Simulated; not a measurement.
# C3H9FSi at 11 levels of theory: results, times and hardware

C3H9FSi (SMILES CC[SiH](C)F) has 14 atoms, and is taken here as neutral and with spin multiplicity 1. A run at the CCSD(T)/def2-TZVPP level (292 basis functions) took 75 s, on 4 threads of an AMD EPYC 9R45 (Zen 5). Every run below took under five minutes.

Neighbour distances include: Si–F 1.61 Å, Si–C 1.86 Å, C–C 1.53 Å, Si–H 1.49 Å. Single points, computed with an electronic-structure code. Hardware for each run: 4 threads of an AMD EPYC 9R45 (Zen 5).

| Method | Basis | Energy (hartree) | Correlation energy (hartree) | HOMO–LUMO gap (eV) | Dipole (D) | Wall time | Notes |
| --- | --- | --- | --- | --- | --- | --- | --- |
| BLYP-D4 | def2-TZVPP (292 functions) | −509.19013 | – | 7.04 | – | 0.90 s |  |
| revPBE-D4 | def2-TZVPP (292 functions) | −509.15122 | – | 7.15 | – | 0.90 s |  |
| B97M-V | def2-TZVPP (292 functions) | −509.15553 | – | 7.65 | – | 3.0 s |  |
| r²SCAN-D4 | def2-TZVPP (292 functions) | −509.11915 | – | 7.90 | 1.79 | 1.9 s | also forces |
| HSE06-D4 | def2-TZVPP (292 functions) | −508.88030 | – | 8.49 | – | 1.4 s |  |
| PBE0-D4 | def2-TZVPP (292 functions) | −508.89957 | – | 9.27 | – | 1.3 s |  |
| r²SCANh-D4 | def2-TZVPP (292 functions) | −509.10934 | – | 8.68 | – | 1.9 s |  |
| B2PLYP | def2-TZVPP (292 functions) | −508.96974 | – | – | – | 2.4 s | 9 frozen orbitals |
| MP2 | def2-QZVPP (568 functions) | −508.40289 | −0.97451 | – | – | 10 s | 9 frozen orbitals |
| RPA@PBE | def2-TZVPP (292 functions) | −508.86560 | −1.51276 | – | – | 2.3 s | 9 frozen orbitals |
| CCSD(T) | def2-TZVPP (292 functions) | −508.40033 | −0.99175 | – | – | 75 s | 9 frozen orbitals |

With matching settings and hardware, B2PLYP/def2-TZVPP took about 0.77 times as long as B97M-V/def2-TZVPP, RPA@PBE/def2-TZVPP about 0.75 times and CCSD(T)/def2-TZVPP about 25 times. A ratio under one can come from fewer iterations or a quieter host. No ratio to B97M-V/def2-TZVPP is drawn for MP2/def2-QZVPP, since the runs differ in settings.

The CCSD(T)/def2-TZVPP run was launched with `dft run in.yaml --threads 4 --pin off --events-out ev --progress --plain --max-ram 10444MiB`.

Times are wall-clock times, each measured once on a host shared with other jobs, which makes it rough. The times of the program are those of a development build of December 2026. Unless noted, its times include a search for a lower state from other starts. The results hold for the settings shown, and need not be converged.
